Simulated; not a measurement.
AlGeSiH2: results and run times by method

AlGeSiH2 has 5 atoms, and is taken here as neutral and with spin multiplicity 2. A run at the r²SCAN-D4/def2-SVP level (78 basis functions) needed 3.9 s, on 1 thread of an Intel Xeon Platinum 8488C (Sapphire Rapids). Every run below took under ten seconds.

Neighbour distances: Ge–Si 2.57 Å, Al–Ge 2.43 Å, Al–Si 2.43 Å, Al–H 1.63 Å. No bond of normal length joins AlGeSiH and H, which come within 1.94 Å. Single points, run with an electronic-structure code. Settings: unrestricted. Each run used 1 thread of an Intel Xeon Platinum 8488C (Sapphire Rapids).

Method     Basis                    Energy (hartree)  Wall time  Notes
r²SCAN-D4  def2-SVP (78 functions)  −2609.54222       3.9 s      no search from other starts
HF         STO-3G (38 functions)    −2577.31152       1.9 s

No cost ratio is given, since the runs differ in settings.

The r²SCAN-D4/def2-SVP run was launched with:
    dft run input.yaml --threads 1 --pin off --max-ram 2610MiB --events-out events.jsonl --progress --plain --runs-dir runs

Each time is the wall time of a single run on a shared host, where other jobs can slow it. The program was a development build of December 2026, and later builds may differ in speed. Unless noted, its times include a search for a lower state from other starts. Results belong to these settings; their convergence is not shown here.
